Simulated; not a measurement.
# How long does HSE06 take for InAl15N16?

The system is a supercell of composition InAl15N16 with a charge of −1 per cell. A run at the HSE06 level (32 atoms, 1×1×1 shifted k mesh) needed 32 s, on 8 threads of an Arm Neoverse V2, building on an earlier run. Every run below took under a minute.

Cell: 32 atoms, edges of 6.260, 6.260 and 10.035 Å, angles of 90°, 90° and 120°, 10.64 Å³ per atom. Single points with forces, run with an electronic-structure code. Settings: a 1×1×1 shifted k mesh; spin-polarised; total moment held. Each run used 8 threads of an Arm Neoverse V2.

| Method | Basis | Gap (eV) | Largest force (eV/Å) | Net moment (μB) | Wall time | Notes |
| --- | --- | --- | --- | --- | --- | --- |
| PBE | PAW (an earlier set), 550 eV | 0.59 | 0.025 | 1.00 | 4.5 s |  |
| r²SCAN | PAW (an earlier set), 500 eV | 0.99 | 0.178 | 1.00 | 7.3 s |  |
| HSE06 | PAW (an earlier set), 420 eV | 1.48 | 0.119 | 1.00 | 32 s | started from an earlier run; also populations, field gradients and analysis of states |

No ratio to PBE is drawn for r²SCAN or HSE06, since the runs differ in settings. At one k point in this cell, the results of HSE06 may be off.

The HSE06 run was launched with `dft run input.yaml --threads 8 --pin off --max-ram 19783MiB --backend cpu --events-out ev --progress --plain --runs-dir out`.

Each time is the wall time of a single run on a host shared with other jobs, which makes it rough. The program was a development build of December 2026, and later builds may differ in speed. With spin, its times can include a search for a lower state. Gaps lie between the cell's highest filled and lowest empty level on the k mesh. The 1×1×1 mesh is coarse, and a denser one would cost more. The results hold for the settings shown, and need not be converged.
